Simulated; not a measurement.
# How long does CCSD(T) take for WNH2O2F?

WNH2O2F (SMILES [NH2][W](=[O])(=[O])[F]) has 7 atoms, and is taken here as neutral and with spin multiplicity 3, which need not be its ground state. A run at the CCSD(T)/def2-SVP level (98 basis functions) needed 79 s, on 2 threads of an Arm Neoverse V1. Every run below took under five minutes.

Neighbour distances: W–F 1.93 Å, W–O 1.72 Å, W–N 2.22 Å, N–H 1.03 Å. Single points, run with an electronic-structure code. Settings: unrestricted; core potential. Hardware for each run: 2 threads of an Arm Neoverse V1.

| Method | Basis | Energy (hartree) | Correlation energy (hartree) | Wall time | Notes |
| --- | --- | --- | --- | --- | --- |
| MP2 | def2-TZVPP (208 functions) | −372.77711 | −1.38463 | 24 s | 4 frozen orbitals |
| CCSD(T) | def2-SVP (98 functions) | −372.04530 | −1.07343 | 79 s | 4 frozen orbitals |

No cost ratio is given, since the runs differ in settings.

Another geometry was used too. Neighbour distances: W–F 1.87 Å, W–O 1.70 Å, W–N 1.93 Å, N–H 1.02 Å. Single point, computed with an electronic-structure code. Settings: def2-TZVPD (218 functions); unrestricted; core potential. PBE0 took 41 s on 2 threads of an Arm Neoverse V1. Result: energy −373.18421 hartree.

The CCSD(T)/def2-SVP run was launched with `dft run input.yaml --threads 2 --pin off --max-ram 5220MiB --events-out events.jsonl --progress --plain --runs-dir runs`.

Times are wall-clock times, each measured once on a host shared with other jobs, which makes it rough. The program was a development build of December 2026, and later builds may differ in speed. Unless noted, its times include a search for a lower state from other starts. The results hold for the settings shown, and need not be converged.
